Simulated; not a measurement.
# CH5FSi2 at 4 levels of theory: results, times and hardware

CH5FSi2 (SMILES C[Si](F)[SiH2+]) has 9 atoms, and is taken here with a charge of +1 and with spin multiplicity 2. A run at the CCSD(T)/def2-SVP level (89 basis functions) took 26 s, on 1 thread of an Intel Xeon Platinum 8259CL (Cascade Lake).

Neighbour distances include: Si–Si 2.26 Å, Si–F 1.59 Å, Si–C 1.84 Å, Si–H 1.47 Å. Single points, run with an electronic-structure code. Settings: unrestricted. Hardware for each run: 1 thread of an Intel Xeon Platinum 8259CL (Cascade Lake).
- PBE0 (def2-TZVPD, 208 functions; also forces): 19 s; energy −719.36495 hartree
- MP2 (def2-TZVPP, 216 functions; 12 frozen orbitals): 16 s; energy −718.55140 hartree, correlation energy −0.62012 hartree
- CCSD(T) (def2-SVP, 89 functions; 12 frozen orbitals): 26 s; energy −718.08867 hartree, correlation energy −0.54709 hartree

No ratio to PBE0/def2-TZVPD is drawn for MP2/def2-TZVPP or CCSD(T)/def2-SVP, since the runs differ in settings.

Another geometry was used too. Neighbour distances include: Si–Si 2.26 Å, Si–F 1.60 Å, Si–C 1.88 Å, Si–H 1.46 Å. Single point, run with an electronic-structure code. Settings: def2-SVP (89 functions); unrestricted; no search from other starts. r²SCAN-D4 took 3.9 s on 1 thread of an Intel Xeon Platinum 8259CL (Cascade Lake). Result: energy −719.24914 hartree.

The CCSD(T)/def2-SVP run was launched with `dft run input.yaml --threads 1 --pin off --max-ram 2610MiB --events-out events.jsonl --progress --plain --runs-dir runs`.

Times are wall-clock times, each measured once on a host shared with other jobs, which makes it rough. The times of the program are those of a development build of December 2026. Unless noted, its times include a search for a lower state from other starts. Results belong to these settings; their convergence is not shown here.
